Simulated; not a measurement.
SiPHO: results and run times by method

SiPHO has 4 atoms, and is taken here with a charge of +1 and with spin multiplicity 2. A run at the CCSDT(Q)/cc-pVDZ level (55 basis functions) took 4.4 min, on 1 thread of an Intel Xeon at 2.5 GHz. Every run below took under five minutes.

Neighbour distances: Si–P 2.05 Å, Si–O 1.51 Å, P–H 1.44 Å. Single points, run with an electronic-structure code. Each one ran with 1 thread of an Intel Xeon at 2.5 GHz.

Method          Basis                   Energy (hartree)  Correlation energy (hartree)  Wall time  Notes
PBE             cc-pVDZ (55 functions)  −705.92350        –                             11 s       unrestricted
r²SCAN          cc-pVDZ (55 functions)  −706.20950        –                             11 s       unrestricted
HF              cc-pVDZ (55 functions)  −704.75874        –                             12 s       unrestricted
B3LYP           cc-pVDZ (55 functions)  −706.33012        –                             6.0 s      unrestricted
PBE0            cc-pVDZ (55 functions)  −705.96261        –                             7.5 s      unrestricted
ωB97M-V         cc-pVDZ (55 functions)  −706.23825        –                             18 s       unrestricted
B2PLYP          cc-pVDZ (55 functions)  −705.98638        –                             8.6 s      11 frozen orbitals; unrestricted
RPA@PBE         cc-pVDZ (55 functions)  −705.32742        −0.61180                      14 s       11 frozen orbitals; unrestricted
SC-NEVPT2(5,7)  6-31G (37 functions)    −704.81538        –                             20 s       frozen core; restricted open-shell
CCSD(T)         cc-pVDZ (55 functions)  −705.16936        −0.41062                      65 s       11 frozen orbitals; unrestricted
CCSDT(Q)        cc-pVDZ (55 functions)  −705.17369        −0.41494                      4.4 min    11 frozen orbitals; unrestricted

No ratio to PBE/cc-pVDZ is drawn for the higher levels, because of different settings or searches for a lower state. CCSDT(Q)/cc-pVDZ lies 4.33 millihartree below CCSD(T)/cc-pVDZ. A busy host probably lengthened several of these runs.

The CCSDT(Q)/cc-pVDZ run was launched with:
    dft run in.yaml --threads 1 --pin off --events-out ev --progress --plain --max-ram 2393MiB

Each time is the wall time of a single run on a shared host, where other jobs can slow it. The program was a development build of December 2026, and later builds may differ in speed. Unless noted, its times include a search for a lower state from other starts. Results belong to these settings; their convergence is not shown here.
